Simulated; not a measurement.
# How long does CCSD(T) take for C4H6ClF3O?

C4H6ClF3O (SMILES COC(CCl)C(F)(F)F) has 15 atoms, and is taken here as neutral and with spin multiplicity 1. A run at the CCSD(T)/def2-SVP level (160 basis functions) took 88 s, on 4 threads of an Arm Neoverse V1.

Neighbour distances include: C–Cl 1.80 Å, C–F 1.34 to 1.35 Å, C–O 1.40 to 1.41 Å, C–C 1.52 to 1.53 Å. Single points, computed with an electronic-structure code. Hardware for each run: 4 threads of an Arm Neoverse V1.

| Method | Basis | Energy (hartree) | Correlation energy (hartree) | Wall time | Notes |
| --- | --- | --- | --- | --- | --- |
| MP2 | def2-TZVPP (374 functions) | −989.71433 | −1.83522 | 14 s | 13 frozen orbitals |
| CCSD(T) | def2-SVP (160 functions) | −988.59389 | −1.51170 | 88 s | 13 frozen orbitals |

No cost ratio is given, since the runs differ in settings.

Another geometry was used too. Neighbour distances include: C–Cl 1.77 Å, C–F 1.34 Å, C–O 1.40 to 1.42 Å, C–C 1.53 to 1.54 Å. Single point, computed with an electronic-structure code. Settings: def2-SVP (160 functions); no search from other starts. r²SCAN-D4 took 2.5 s on 4 threads of an Arm Neoverse V1. Result: energy −990.15588 hartree.

The CCSD(T)/def2-SVP run was launched with `dft run input.yaml --threads 4 --pin off --max-ram 7830MiB --events-out events.jsonl --progress --plain --runs-dir runs`.

Times are wall-clock times, each measured once on a shared host, where other jobs can slow it. The program was a development build of December 2026, and later builds may differ in speed. Unless noted, its times include a search for a lower state from other starts. Results belong to these settings; their convergence is not shown here.
